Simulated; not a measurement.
# Timings for BSi2NH8O2: r²SCAN and PBE0

BSi2NH8O2 (SMILES NBO[SiH2]O[SiH3]) has 14 atoms, and is taken here as neutral and with spin multiplicity 3, which need not be its ground state. A run at the PBE0/def2-SVPD level (198 basis functions) took 34 s, on 2 threads of an Arm Neoverse V2.

Neighbour distances include: Si–O 1.65 to 1.66 Å, B–O 1.38 Å, B–N 1.40 Å, Si–H 1.49 Å. Single point, computed with an electronic-structure code. Settings: def2-SVPD (198 functions); unrestricted. PBE0 took 34 s on 2 threads of an Arm Neoverse V2. Result: energy −812.95974 hartree.

Another geometry was used too. Neighbour distances include: Si–O 1.60 to 1.63 Å, B–O 1.35 Å, B–N 1.39 Å, Si–H 1.46 to 1.47 Å. Single point, computed with an electronic-structure code. Settings: def2-SVP (132 functions); unrestricted; no search from other starts. r²SCAN-D4 took 6.6 s on 2 threads of an Arm Neoverse V2. Result: energy −813.26199 hartree.

The PBE0/def2-SVPD run was launched with `dft run input.yaml --threads 2 --pin off --max-ram 6090MiB --events-out events.jsonl --progress --plain --runs-dir runs`.

Times are wall-clock times, each measured once on a host shared with other jobs, which makes it rough. The program was a development build of December 2026, and later builds may differ in speed. Unless noted, its times include a search for a lower state from other starts. Results belong to these settings; their convergence is not shown here.
